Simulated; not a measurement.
# The cost of calculations on W17S35Br

The system is a supercell of composition W17S35Br with a charge of −2 per cell. A run at the HSE06 level (53 atoms, 1×1×1 shifted k mesh) took 3.7 min, on 8 threads of an Intel Xeon 6975P-C (Granite Rapids), building on an earlier run. Every run below took under five minutes.

Cell: 53 atoms, edges of 9.381, 9.381 and 12.165 Å, angles of 90°, 90° and 120°, 17.49 Å³ per atom. Single points with forces, run with an electronic-structure code. Settings: a 1×1×1 shifted k mesh; spin-polarised; total moment held. Hardware for each run: 8 threads of an Intel Xeon 6975P-C (Granite Rapids).

| Method | Basis | Gap (eV) | Largest force (eV/Å) | Net moment (μB) | Wall time | Notes |
| --- | --- | --- | --- | --- | --- | --- |
| LDA | PAW (an earlier set), 420 eV | 0.15 | 0.452 | 1.00 | 12 s |  |
| PBE | PAW (an earlier set), 550 eV | 0.22 | 0.022 | 1.00 | 17 s |  |
| r²SCAN | PAW (an earlier set), 500 eV | 0.37 | 0.321 | 1.00 | 22 s |  |
| HSE06 | PAW (an earlier set), 420 eV | – | 0.549 | – | 3.7 min | started from an earlier run; also populations, field gradients and analysis of states |

No ratio to PBE is drawn for r²SCAN or HSE06, since the runs differ in settings. At one k point in this cell, the results of HSE06 may be off.

The HSE06 run was launched with `dft run input.yaml --threads 8 --pin off --max-ram 18841MiB --backend cpu --events-out ev --progress --plain --runs-dir out`.

Each time is the wall time of a single run on a shared host, where other jobs can slow it. The program was a development build of December 2026, and later builds may differ in speed. With spin, its times can include a search for a lower state. Gaps lie between the cell's highest filled and lowest empty level on the k mesh. The 1×1×1 mesh is coarse, and a denser one would cost more. Results belong to these settings; their convergence is not shown here.
